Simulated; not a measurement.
C4H6BF at 2 levels of theory: results, times and hardware

C4H6BF (SMILES BC(=C)C(=C)F) has 12 atoms, and is taken here as neutral and with spin multiplicity 1. A run at the r²SCAN-D4/def2-SVP level (114 basis functions) finished in 4.2 s, on 2 threads of an AMD EPYC (Zen 3). Every run below took under ten seconds.

Neighbour distances include: C–F 1.36 Å, C–C 1.33 to 1.47 Å, B–C 1.55 Å, C–H 1.07 to 1.08 Å. Single points, run with an electronic-structure code. Each one ran with 2 threads of an AMD EPYC (Zen 3).

Method     Basis                     Energy (hartree)  HOMO–LUMO gap (eV)  Wall time  Notes
r²SCAN-D4  def2-SVP (114 functions)  −280.28811        3.30                4.2 s      no search from other starts
HF         STO-3G (36 functions)     −275.42707        –                   0.50 s

No cost ratio is given, since the runs differ in settings.

The r²SCAN-D4/def2-SVP run was launched with:
    dft run input.yaml --threads 2 --pin off --max-ram 5220MiB --events-out events.jsonl --progress --plain --runs-dir runs

Each time is the wall time of a single run on a shared host, where other jobs can slow it. The program was a development build of December 2026, and later builds may differ in speed. Unless noted, its times include a search for a lower state from other starts. The results hold for the settings shown, and need not be converged.
